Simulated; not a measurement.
# CH5BeFSi at 2 levels of theory: results, times and hardware

CH5BeFSi (SMILES [CH3][Be][SiH2]F) has 9 atoms, and is taken here as neutral and with spin multiplicity 1. A run at the r²SCAN-D4/def2-SVP level (80 basis functions) needed 2.2 s, on 1 thread of an Arm Neoverse V1. Every run below took under ten seconds.

Neighbour distances include: Si–F 1.63 Å, Be–Si 2.17 Å, Be–C 1.73 Å, Si–H 1.47 Å. Single points, computed with an electronic-structure code. Each run used 1 thread of an Arm Neoverse V1.
- r²SCAN-D4 (def2-SVP, 80 functions; no search from other starts): 2.2 s; energy −444.89565 hartree
- HF (STO-3G, 29 functions): 0.14 s; energy −438.39924 hartree

No ratio is drawn from the two times, since the runs differ in settings.

The r²SCAN-D4/def2-SVP run was launched with `dft run input.yaml --threads 1 --pin off --max-ram 2610MiB --events-out events.jsonl --progress --plain --runs-dir runs`.

Times are wall-clock times, each measured once on a host shared with other jobs, which makes it rough. The program was a development build of December 2026, and later builds may differ in speed. Unless noted, its times include a search for a lower state from other starts. Results belong to these settings; their convergence is not shown here.
